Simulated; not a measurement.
# The cost of calculations on C6H13F

C6H13F (SMILES CC(C)CC(C)F) has 20 atoms, and is taken here as neutral and with spin multiplicity 1. A run at the CCSD(T)/def2-SVP level (163 basis functions) took 63 s, on 4 threads of an Arm Neoverse V1. Every run below took under five minutes.

Neighbour distances: C–F 1.39 Å, C–C 1.51 to 1.53 Å, C–H 1.10 to 1.11 Å. Single points, run with an electronic-structure code. Each one ran with 4 threads of an Arm Neoverse V1.
- MP2 (def2-TZVPP, 399 functions; 7 frozen orbitals): 12 s; energy −335.66054 hartree, correlation energy −1.30508 hartree
- CCSD(T) (def2-SVP, 163 functions; 7 frozen orbitals): 63 s; energy −335.14368 hartree, correlation energy −1.16645 hartree

No cost ratio is given, since the runs differ in settings.

Another geometry was used too. Neighbour distances: C–F 1.39 Å, C–C 1.52 to 1.53 Å, C–H 1.09 to 1.10 Å. Single point, run with an electronic-structure code. Settings: def2-SVP (163 functions); no search from other starts. r²SCAN-D4 took 2.3 s on 4 threads of an Arm Neoverse V1. Result: energy −335.87332 hartree.

The CCSD(T)/def2-SVP run was launched with `dft run input.yaml --threads 4 --pin off --max-ram 7830MiB --events-out events.jsonl --progress --plain --runs-dir runs`.

Times are wall-clock times, each measured once on a shared host, where other jobs can slow it. The program was a development build of December 2026, and later builds may differ in speed. Unless noted, its times include a search for a lower state from other starts. The results hold for the settings shown, and need not be converged.
